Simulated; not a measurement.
# ZnSi2NH7 at 2 levels of theory: results, times and hardware

ZnSi2NH7 (SMILES [SiH3][NH][Zn][SiH3]) has 11 atoms, and is taken here as neutral and with spin multiplicity 3, which need not be its ground state. A run at the B97/def2-TZVP level (195 basis functions) finished in 97 s, on 4 threads of an Arm Neoverse V2. Every run below took under five minutes.

Neighbour distances include: Zn–Si 2.35 Å, Zn–N 1.83 Å, Si–N 1.71 Å, Si–H 1.49 Å. Single point with forces, computed with an electronic-structure code. Settings: def2-TZVP (195 functions); unrestricted. B97 took 97 s on 4 threads of an Arm Neoverse V2. Result: energy −2417.04072 hartree, dipole 1.82 D.

Another geometry was used too. Neighbour distances include: Zn–Si 2.36 Å, Zn–N 1.90 Å, Si–N 1.71 Å, Si–H 1.47 to 1.48 Å. Single point, run with an electronic-structure code. Settings: def2-SVP (116 functions); unrestricted; no search from other starts. r²SCAN-D4 took 9.6 s on 2 threads of an Arm Neoverse V2. Result: energy −2416.60999 hartree.

The B97/def2-TZVP run was launched with `dft run in.yaml --threads 4 --pin off --events-out ev --progress --plain --max-ram 10444MiB`.

Times are wall-clock times, each measured once on a host shared with other jobs, which makes it rough. The program was a development build of December 2026, and later builds may differ in speed. Unless noted, its times include a search for a lower state from other starts. The results hold for the settings shown, and need not be converged.
